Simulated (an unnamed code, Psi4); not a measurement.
Timings for ZrBrCl3: PBE, CCSD(T) and more

ZrBrCl3 (SMILES [Cl][Zr]([Cl])([Cl])[Br]) has 5 atoms, and is taken here as neutral and with spin multiplicity 1. A run at the CCSD(T)/def2-TZVPP level (230 basis functions) needed 91 s in the unnamed code, on 4 threads of an Arm Neoverse V1.

Neighbour distances: Zr–Br 2.47 Å, Zr–Cl 2.31 Å. Single points, computed with the unnamed code. Settings: core potential. Hardware for each run: 4 threads of an Arm Neoverse V1.

Method      Basis                       Energy (hartree)  Correlation energy (hartree)  HOMO–LUMO gap (eV)  Dipole (D)  Wall time  Notes
LDA         def2-TZVPP (230 functions)  −3994.06747       –                             4.44                –           1.6 s
BLYP-D4     def2-TZVPP (230 functions)  −4002.19056       –                             4.46                –           3.4 s
B97M-V      def2-TZVPP (230 functions)  −4001.38254       –                             5.08                –           13 s
r²SCAN-D4   def2-TZVPP (230 functions)  −4002.11254       –                             4.95                0.08        8.5 s      also forces
HSE06-D4    def2-TZVPP (230 functions)  −4001.40795       –                             5.75                –           6.5 s
PBE0-D4     def2-TZVPP (230 functions)  −4001.42745       –                             6.52                –           5.5 s
r²SCAN0-D4  def2-TZVPP (230 functions)  −4002.05939       –                             6.84                –           11 s
B2PLYP      def2-TZVPP (230 functions)  −4001.33168       –                             –                   –           8.5 s      24 frozen orbitals
MP2         def2-QZVPP (380 functions)  −3999.52989       −1.60998                      –                   –           18 s       24 frozen orbitals
RPA@PBE     def2-TZVPP (230 functions)  −3999.57238       −1.82778                      –                   –           7.5 s      24 frozen orbitals
CCSD(T)     def2-TZVPP (230 functions)  −3999.10391       −1.27588                      –                   –           91 s       24 frozen orbitals

With matching settings and hardware, B2PLYP/def2-TZVPP took about 5.2 times as long as LDA/def2-TZVPP, RPA@PBE/def2-TZVPP about 4.6 times and CCSD(T)/def2-TZVPP about 55 times. No ratio to LDA/def2-TZVPP is drawn for r²SCAN-D4/def2-TZVPP or MP2/def2-QZVPP, since the runs differ in settings.

Neighbour distances: Zr–Br 2.47 Å, Zr–Cl 2.31 Å. Single points, computed with Psi4 1.11. Settings: density fitting; core potential. Each one ran with 2 threads of an Intel Xeon at 2.5 GHz (Skylake/Cascade Lake).

Method     Basis                       Energy (hartree)  Correlation energy (hartree)  HOMO–LUMO gap (eV)  Dipole (D)  Notes
PBE-D4     def2-TZVPP (230 functions)  −4001.25720       –                             4.49                0.10
r²SCAN-D4  def2-TZVPP (230 functions)  −4002.11255       –                             4.95                0.07
ωB97M-V    def2-TZVPP (230 functions)  −4001.89094       –                             10.76               0.01
MP2        def2-QZVPP (380 functions)  −3999.52938       −1.60957                      –                   –           24 frozen orbitals; density fitting for correlation

No ratio to PBE-D4/def2-TZVPP is drawn for r²SCAN-D4/def2-TZVPP, ωB97M-V/def2-TZVPP or MP2/def2-QZVPP, since the runs differ in settings.

The CCSD(T)/def2-TZVPP run was launched with:
    dft run in.yaml --threads 4 --pin off --events-out ev --progress --plain --max-ram 10444MiB

Each time is the wall time of a single run on a host shared with other jobs, which makes it rough. The unnamed code was a development build of December 2026, and later builds may differ in speed. Unless noted, its times include a search for a lower state from other starts. The results hold for the settings shown, and need not be converged.
